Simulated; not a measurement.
# CH3Al2Br at 2 levels of theory: results, times and hardware

CH3Al2Br has 7 atoms, and is taken here as neutral and with spin multiplicity 1. A run at the r²SCAN-D4/def2-SVP level (97 basis functions) finished in 1.6 s, on 1 thread of an Intel Xeon 6975P-C (Granite Rapids).

Neighbour distances include: Al–Br 2.26 Å, Al–Al 2.65 Å, Al–C 1.90 to 1.98 Å, Al–H 1.59 to 1.62 Å. Single points, computed with an electronic-structure code. Hardware for each run: 1 thread of an Intel Xeon 6975P-C (Granite Rapids).

| Method | Basis | Energy (hartree) | Wall time | Notes |
| --- | --- | --- | --- | --- |
| r²SCAN-D4 | def2-SVP (97 functions) | −3098.31586 | 1.6 s | no search from other starts |
| HF | STO-3G (44 functions) | −3061.75194 | 0.22 s |  |

No cost ratio is given, since the runs differ in settings.

The r²SCAN-D4/def2-SVP run was launched with `dft run input.yaml --threads 1 --pin off --max-ram 2610MiB --events-out events.jsonl --progress --plain --runs-dir runs`.

Times are wall-clock times, each measured once on a host shared with other jobs, which makes it rough. The times of the program are those of a development build of December 2026. Unless noted, its times include a search for a lower state from other starts. The results hold for the settings shown, and need not be converged.
